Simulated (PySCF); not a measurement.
# The cost of calculations on C10H14O2

C10H14O2 (SMILES CCC(O)c1cccc(OC)c1) has 26 atoms, and is taken here as neutral and with spin multiplicity 1. An NMR calculation at the PBE0/pcSseg-1 level (274 basis functions) finished in 1.8 min in PySCF, on 1 thread of an Arm Neoverse V1. Every run below took under five minutes.

Neighbour distances: C–O 1.35 to 1.41 Å, C–C 1.39 to 1.53 Å, O–H 0.96 Å, C–H 1.09 to 1.11 Å. NMR calculations, run with PySCF 2.14.0 (with in-house routines). Settings: pcSseg-1 (274 functions); density fitting. Each run used 1 thread of an Arm Neoverse V1.

| Method | Mean C shielding (ppm) | Mean H shielding (ppm) | HOMO–LUMO gap (eV) | Wall time | Notes |
| --- | --- | --- | --- | --- | --- |
| B97-2 | 86.6 | 27.92 | 5.92 | 88 s |  |
| PBE0 | 85.4 | 27.80 | 6.19 | 1.8 min | also field gradients |

No ratio is drawn from the two times, since the runs differ in settings.

Times are wall-clock times, each measured once on a shared host, where other jobs can slow it. Results belong to these settings; their convergence is not shown here.
